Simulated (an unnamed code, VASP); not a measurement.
# The cost of calculations on C52Sb

The system is a supercell of composition C52Sb with a charge of +1 per cell. A run at the HSE06 level (53 atoms, 1×1×1 shifted k mesh) needed 8.0 min in VASP, with 1 MPI rank on an Intel Xeon (Emerald Rapids).

Cell: 53 atoms, edges of 7.577 Å, angles of 60°, 5.80 Å³ per atom. Single point with forces and stress, computed with VASP 6.6.1. Settings: plane waves to 520 eV with PAW (C, Sb); a 1×1×1 shifted k mesh; no spin polarisation; symmetry off. HSE06 (PRECFOCK = Fast) took 8.0 min with 1 MPI rank on an Intel Xeon (Emerald Rapids). Result: largest force 0.412 eV/Å.

The time of HSE06 includes a first step with PBE, which took 1.8 min.

The cell is the same as above. Single point with forces, computed with the unnamed code. Settings: plane waves to 500 eV with PAW (an earlier set); a 2×2×2 shifted k mesh; no spin polarisation; r²SCAN. Result: no gap, largest force 0.255 eV/Å.

Each step of the HSE06 run was launched with `mpirun -np 1 vasp_std > vasp.out`.

Each time is the wall time of a single run on a shared host, where other jobs can slow it. The unnamed code was a development build of December 2026. The 1×1×1 and 2×2×2 meshes are coarse, and a denser one would cost more. The results hold for the settings shown, and need not be converged.
